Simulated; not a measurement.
What PBE and CCSD(T) cost for ReS2

ReS2 has 3 atoms, and is taken here with a charge of +1 and with spin multiplicity 1. A run at the CCSD(T)/def2-TZVPP level (140 basis functions) finished in 6.0 s, on 4 threads of an Arm Neoverse V2, building on an earlier run.

Neighbour distances: Re–S 2.03 Å. Single points, run with an electronic-structure code. Settings: no search from other starts; core potential. Hardware for each run: 4 threads of an Arm Neoverse V2.

Method      Basis                       Energy (hartree)  Correlation energy (hartree)  HOMO–LUMO gap (eV)  Wall time  Notes
PBE-D4      def2-TZVP (114 functions)   −874.13674        –                             0.42                0.65 s     started from an earlier run
B97M-V      def2-TZVP (114 functions)   −874.19241        –                             1.05                2.5 s      started from an earlier run
r²SCAN-D4   def2-TZVP (114 functions)   −874.39681        –                             0.88                1.9 s      started from an earlier run; also forces
B3LYP-D4    def2-TZVP (114 functions)   −874.46884        –                             2.26                0.90 s     started from an earlier run
r²SCAN0-D4  def2-TZVP (114 functions)   −874.30281        –                             3.04                1.9 s      started from an earlier run
ωB97M-V     def2-TZVP (114 functions)   −874.25335        –                             7.08                4.2 s      started from an earlier run
B2GP-PLYP   def2-SVP (68 functions)     −873.54060        –                             –                   2.1 s      10 frozen orbitals; also forces
MP2         def2-TZVP (114 functions)   −873.08309        −0.80140                      –                   0.80 s     10 frozen orbitals; started from an earlier run
RPA@PBE     def2-TZVP (114 functions)   −873.34250        −1.11828                      –                   2.2 s      10 frozen orbitals; started from an earlier run
CCSD(T)     def2-TZVPP (140 functions)  −873.19371        −0.90759                      –                   6.0 s      10 frozen orbitals; started from an earlier run

No ratio to PBE-D4/def2-TZVP is drawn for the higher levels, because of different settings or a start from an earlier run. The T1 diagnostic reaches 0.048, so coupled cluster is less dependable here than usual.

The CCSD(T)/def2-TZVPP run was launched with:
    dft run in.yaml --threads 4 --pin off --events-out ev --progress --plain --max-ram 3916MiB

Times are wall-clock times, each measured once on a host shared with other jobs, which makes it rough. The program was a development build of December 2026, and later builds may differ in speed. Results belong to these settings; their convergence is not shown here.
